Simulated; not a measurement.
InCl at 2 levels of theory: results, times and hardware

The system is a crystal of composition InCl. A relaxation of cell and atoms at the r²SCAN+rVV10 level (4 atoms, 6×6×4 k mesh) finished in 41 s, on 2 threads of an AMD EPYC 7R43 (Zen 3). Every run below took under a minute.

Starting cell: 4 atoms, space group P6_3/mmc, edges of 5.303, 5.303 and 6.242 Å, angles of 90°, 90° and 120°, 38.00 Å³ per atom. Relaxation of cell and atoms, computed with an electronic-structure code. Settings: plane waves to 500 eV with PAW; a 6×6×4 k mesh; no spin polarisation. r²SCAN+rVV10 took 41 s on 2 threads of an AMD EPYC 7R43 (Zen 3). Result: relaxed volume 38.78 Å³/atom, gap 2.53 eV.

Another cell: 4 atoms, space group P6_3/mmc, edges of 4.468, 4.468 and 7.792 Å, angles of 90°, 90° and 120°, 33.68 Å³ per atom. Single point with forces, stress, bands on a path, DOS, Bader charges, populations and fields on a grid, run with an electronic-structure code. Settings: plane waves to 420 eV with PAW; a 6×6×4 k mesh; no spin polarisation. PBE took 31 s on 1 thread of an Arm Neoverse V2. Result: gap 1.20 eV, pressure 0.0 GPa.

The r²SCAN+rVV10 run was launched with:
    dft run input.yaml --threads 2 --pin off --max-ram 2211MiB --backend cpu --events-out ev --progress --plain --runs-dir out

Each time is the wall time of a single run on a host shared with other jobs, which makes it rough. The times of the program are those of a development build of December 2026. Gaps are read on the k mesh, which can miss the band edges. Results belong to these settings; their convergence is not shown here.
